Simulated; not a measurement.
Timings for C4H7N: BLYP, CCSD(T) and more

C4H7N (SMILES CC1=C(N)C1) has 12 atoms, and is taken here as neutral and with spin multiplicity 1. A run at the CCSD(T)/def2-TZVPP level (253 basis functions) needed 2.6 min, on 4 threads of an Arm Neoverse V1. Every run below took under five minutes.

Neighbour distances: C–N 1.36 Å, C–C 1.29 to 1.51 Å, N–H 1.01 Å, C–H 1.09 to 1.10 Å. Single points, computed with an electronic-structure code. Each run used 4 threads of an Arm Neoverse V1.

Method     Basis                       Energy (hartree)  Correlation energy (hartree)  HOMO–LUMO gap (eV)  Dipole (D)  Wall time  Notes
BLYP-D4    def2-TZVPP (253 functions)  −211.30848        –                             4.40                –           2.1 s
revPBE-D4  def2-TZVPP (253 functions)  −211.35667        –                             4.56                –           2.1 s
B97M-V     def2-TZVPP (253 functions)  −211.38422        –                             5.01                –           9.0 s
r²SCAN-D4  def2-TZVPP (253 functions)  −211.26091        –                             5.46                1.84        4.6 s      also forces
HSE06-D4   def2-TZVPP (253 functions)  −211.12803        –                             5.75                –           2.7 s
LC-ωPBE    def2-TZVPP (253 functions)  −211.25032        –                             11.18               –           2.4 s
PBE0-D4    def2-TZVPP (253 functions)  −211.14086        –                             6.51                –           2.6 s
B2PLYP     def2-TZVPP (253 functions)  −211.19592        –                             –                   –           5.0 s      5 frozen orbitals
MP2        def2-QZVPP (495 functions)  −210.92085        −0.92478                      –                   –           24 s       5 frozen orbitals
RPA@PBE    def2-TZVPP (253 functions)  −211.34496        −1.40424                      –                   –           5.5 s      5 frozen orbitals
CCSD(T)    def2-TZVPP (253 functions)  −210.92777        −0.94126                      –                   –           2.6 min    5 frozen orbitals

On like hardware and at like settings, B2PLYP/def2-TZVPP took about 2.4 times as long as BLYP-D4/def2-TZVPP, RPA@PBE/def2-TZVPP about 2.6 times and CCSD(T)/def2-TZVPP about 74 times. No ratio to BLYP-D4/def2-TZVPP is drawn for r²SCAN-D4/def2-TZVPP or MP2/def2-QZVPP, since the runs differ in settings.

The CCSD(T)/def2-TZVPP run was launched with:
    dft run in.yaml --threads 4 --pin off --events-out ev --progress --plain --max-ram 10444MiB

Times are wall-clock times, each measured once on a host shared with other jobs, which makes it rough. The times of the program are those of a development build of December 2026. Unless noted, its times include a search for a lower state from other starts. Results belong to these settings; their convergence is not shown here.
